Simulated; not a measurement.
# CH6N2OW: results and run times by method

CH6N2OW (SMILES [CH3][W](=[NH])(=[NH])[OH]) has 11 atoms, and is taken here as neutral and with spin multiplicity 3, which need not be its ground state. A run at the CCSD(T)/def2-SVP level (118 basis functions) finished in 2.6 min, on 2 threads of an Arm Neoverse V1. Every run below took under five minutes.

Neighbour distances include: W–O 1.91 Å, W–N 1.77 to 1.91 Å, W–C 2.12 Å, O–H 0.96 Å. Single points, computed with an electronic-structure code. Settings: unrestricted; core potential. Each run used 2 threads of an Arm Neoverse V1.
- MP2 (def2-TZVPP, 264 functions; 4 frozen orbitals): 30 s; energy −292.88544 hartree, correlation energy −1.27692 hartree
- CCSD(T) (def2-SVP, 118 functions; 4 frozen orbitals): 2.6 min; energy −292.34424 hartree, correlation energy −1.04036 hartree

No ratio is drawn from the two times, since the runs differ in settings. ⟨S²⟩ of the unrestricted determinant reaches 2.16, against 2.00 for a pure spin state.

Another geometry was used too. Neighbour distances include: W–O 1.90 Å, W–N 1.75 Å, W–C 2.12 Å, O–H 0.96 Å. Single point, run with an electronic-structure code. Settings: def2-TZVPD (248 functions); unrestricted; core potential. PBE0 took 61 s on 2 threads of an Arm Neoverse V1. Result: energy −293.31232 hartree.

The CCSD(T)/def2-SVP run was launched with `dft run input.yaml --threads 2 --pin off --max-ram 5220MiB --events-out events.jsonl --progress --plain --runs-dir runs`.

Times are wall-clock times, each measured once on a host shared with other jobs, which makes it rough. The program was a development build of December 2026, and later builds may differ in speed. Unless noted, its times include a search for a lower state from other starts. Results belong to these settings; their convergence is not shown here.
